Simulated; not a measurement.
# C2H6F2INZr: results and run times by method

C2H6F2INZr has 13 atoms, and is taken here as neutral and with spin multiplicity 1. A run at the CCSD(T)/def2-TZVPP level (345 basis functions) took 50 s, on one NVIDIA H100 GPU and 2 threads of an AMD EPYC 7R13 (Zen 3). Every run below took under a minute.

Neighbour distances include: Zr–I 2.74 Å, Zr–F 1.90 Å, Zr–N 1.99 Å, Zr–C 3.03 Å. Single points, run with an electronic-structure code. Settings: core potential. Each one ran with one NVIDIA H100 GPU and 2 threads of an AMD EPYC 7R13 (Zen 3).

| Method | Basis | Energy (hartree) | Correlation energy (hartree) | HOMO–LUMO gap (eV) | Dipole (D) | Wall time | Notes |
| --- | --- | --- | --- | --- | --- | --- | --- |
| LDA | def2-TZVPP (345 functions) | −676.46885 | – | 3.61 | – | 5.5 s |  |
| wPBEh | def2-TZVPP (345 functions) | −679.13002 | – | – | – | 5.5 s |  |
| B97M-V | def2-TZVPP (345 functions) | −679.36929 | – | 4.21 | – | 10 s |  |
| r²SCAN-D4 | def2-TZVPP (345 functions) | −679.44051 | – | 4.13 | 3.49 | 8.5 s | also forces |
| BHLYP-D4 | def2-TZVPP (345 functions) | −679.16987 | – | 7.87 | – | 7.0 s |  |
| HSE06-D4 | def2-TZVPP (345 functions) | −679.09194 | – | 5.01 | – | 8.5 s |  |
| PBE0-D4 | def2-TZVPP (345 functions) | −679.11083 | – | 5.78 | – | 6.5 s |  |
| PBE-QIDH | def2-TZVPP (345 functions) | −678.85161 | – | – | – | 11 s | 9 frozen orbitals |
| MP2 | def2-QZVPP (628 functions) | −678.41490 | −2.22087 | – | – | 11 s | 9 frozen orbitals |
| RPA@PBE | def2-TZVPP (345 functions) | −678.86600 | −2.79793 | – | – | 7.0 s | 9 frozen orbitals |
| CCSD(T) | def2-TZVPP (345 functions) | −678.14146 | −1.96861 | – | – | 50 s | 9 frozen orbitals |

No ratio to LDA/def2-TZVPP is drawn for the higher levels, because of different settings or a GPU on a shared host. A busy host probably lengthened several of these runs.

The CCSD(T)/def2-TZVPP run was launched with `dft run in.yaml --threads 2 --pin off --events-out ev --progress --plain --max-ram 22528MiB --backend cuda --devices 0, --max-vram 18GiB`.

Each time is the wall time of a single run on a shared host, where other jobs can slow it. Other jobs may have used the GPU too. The program was a development build of December 2026, and later builds may differ in speed. Unless noted, its times include a search for a lower state from other starts. The results hold for the settings shown, and need not be converged.
